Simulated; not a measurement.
# Timings for AgCu3O2: PBEsol and HSE06

The system is a periodic cell of composition AgCu3O2. A run at the HSE06 level (48 atoms, 1×1×1 shifted k mesh) took 30 s, on one NVIDIA GB300 GPU and 8 threads of an Arm Neoverse V2. Every run below took under a minute.

Cell: 48 atoms, space group P1, edges of 8.695 Å, angles of 90°, 13.70 Å³ per atom. Single point with forces, populations and analysis of states, run with an electronic-structure code. Settings: plane waves to 420 eV with PAW; a 1×1×1 shifted k mesh; no spin polarisation; symmetry off. HSE06 took 30 s on one NVIDIA GB300 GPU and 8 threads of an Arm Neoverse V2. Result: gap 2.31 eV, largest force 0.126 eV/Å.

At one k point in this cell, the results of HSE06 may be off.

Starting cell: 48 atoms, space group P1, edges of 8.687 Å, angles of 90°, 13.66 Å³ per atom. Relaxation of the atoms and part of the cell, computed with an electronic-structure code. Further output: populations. Settings: plane waves to 420 eV with PAW; a 1×1×1 shifted k mesh; no spin polarisation; symmetry off. PBEsol took 9.8 s on one NVIDIA GB300 GPU and 8 threads of an Arm Neoverse V2. Result: relaxed volume 13.70 Å³/atom, gap 0.89 eV.

The HSE06 run was launched with `dft run in.yaml --threads 8 --pin off --max-ram 118750MiB --runs-dir r --events-out ev --progress --plain --backend cuda --devices 0,`.

Each time is the wall time of a single run on a shared host, where other jobs can slow it. Other jobs may have used the GPU too. The program was a development build of December 2026, and later builds may differ in speed. Gaps are read on the k mesh, which can miss the band edges. The 1×1×1 mesh is coarse, and a denser one would cost more. The results hold for the settings shown, and need not be converged.
